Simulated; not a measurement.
# C4H8N2Si: results and run times by method

C4H8N2Si (SMILES Cn1cncc1[SiH3]) has 15 atoms, and is taken here as neutral and with spin multiplicity 1. A run at the r²SCAN-D4/def2-SVP level (142 basis functions) took 8.5 s, on 2 threads of an Intel Xeon at 2.5 GHz (Skylake/Cascade Lake). Every run below took under ten seconds.

Neighbour distances include: Si–C 1.86 Å, C–N 1.31 to 1.43 Å, C–C 1.38 Å, Si–H 1.46 to 1.47 Å. Single points, run with an electronic-structure code. Hardware for each run: 2 threads of an Intel Xeon at 2.5 GHz (Skylake/Cascade Lake).
- r²SCAN-D4 (def2-SVP, 142 functions; no search from other starts): 8.5 s; energy −555.76020 hartree, HOMO–LUMO gap 5.29 eV
- HF (STO-3G, 47 functions): 1.6 s; energy −547.35315 hartree

No ratio is drawn from the two times, since the runs differ in settings.

The r²SCAN-D4/def2-SVP run was launched with `dft run input.yaml --threads 2 --pin off --max-ram 5220MiB --events-out events.jsonl --progress --plain --runs-dir runs`.

Times are wall-clock times, each measured once on a host shared with other jobs, which makes it rough. The times of the program are those of a development build of December 2026. Unless noted, its times include a search for a lower state from other starts. The results hold for the settings shown, and need not be converged.
